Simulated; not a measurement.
# C6H7ClO at 3 levels of theory: results, times and hardware

C6H7ClO (SMILES OC1=C(Cl)CCC=C1) has 15 atoms, and is taken here as neutral and with spin multiplicity 1. A run at the CCSD(T)/def2-SVP level (151 basis functions) finished in 1.8 min, on 2 threads of an Intel Xeon at 2.5 GHz (Skylake/Cascade Lake). Every run below took under five minutes.

Neighbour distances include: C–Cl 1.76 Å, C–O 1.36 Å, C–C 1.35 to 1.54 Å, O–H 0.98 Å. Single points, computed with an electronic-structure code. Each one ran with 2 threads of an Intel Xeon at 2.5 GHz (Skylake/Cascade Lake).

| Method | Basis | Energy (hartree) | Correlation energy (hartree) | Wall time | Notes |
| --- | --- | --- | --- | --- | --- |
| MP2 | def2-TZVPP (357 functions) | −767.13450 | −1.39773 | 51 s | 12 frozen orbitals |
| CCSD(T) | def2-SVP (151 functions) | −766.46050 | −1.22578 | 1.8 min | 12 frozen orbitals |

No cost ratio is given, since the runs differ in settings.

Another geometry was used too. Neighbour distances include: C–Cl 1.75 Å, C–O 1.35 Å, C–C 1.33 to 1.53 Å, O–H 0.97 Å. Single point, run with an electronic-structure code. Settings: def2-SVP (151 functions); no search from other starts. r²SCAN-D4 took 6.9 s on 2 threads of an Intel Xeon at 2.5 GHz (Skylake/Cascade Lake). Result: energy −767.67534 hartree, HOMO–LUMO gap 3.46 eV.

The CCSD(T)/def2-SVP run was launched with `dft run input.yaml --threads 2 --pin off --max-ram 5220MiB --events-out events.jsonl --progress --plain --runs-dir runs`.

Each time is the wall time of a single run on a shared host, where other jobs can slow it. The program was a development build of December 2026, and later builds may differ in speed. Unless noted, its times include a search for a lower state from other starts. The results hold for the settings shown, and need not be converged.
